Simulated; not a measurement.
Timings for C4H11ClSi: HF and r²SCAN

C4H11ClSi (SMILES CCCC[SiH2]Cl) has 17 atoms, and is taken here as neutral and with spin multiplicity 1. A run at the r²SCAN-D4/def2-SVP level (147 basis functions) finished in 3.9 s, on 2 threads of an Arm Neoverse V2.

Neighbour distances include: Si–Cl 2.02 Å, Si–C 1.90 Å, C–C 1.52 to 1.53 Å, Si–H 1.46 Å. Single points, computed with an electronic-structure code. Each one ran with 2 threads of an Arm Neoverse V2.

Method     Basis                     Energy (hartree)  Wall time  Notes
r²SCAN-D4  def2-SVP (147 functions)  −908.28733        3.9 s      no search from other starts
HF         STO-3G (49 functions)     −896.30686        0.24 s

No ratio is drawn from the two times, since the runs differ in settings.

The r²SCAN-D4/def2-SVP run was launched with:
    dft run input.yaml --threads 2 --pin off --max-ram 4350MiB --events-out events.jsonl --progress --plain --runs-dir runs

Each time is the wall time of a single run on a shared host, where other jobs can slow it. The program was a development build of December 2026, and later builds may differ in speed. Unless noted, its times include a search for a lower state from other starts. Results belong to these settings; their convergence is not shown here.
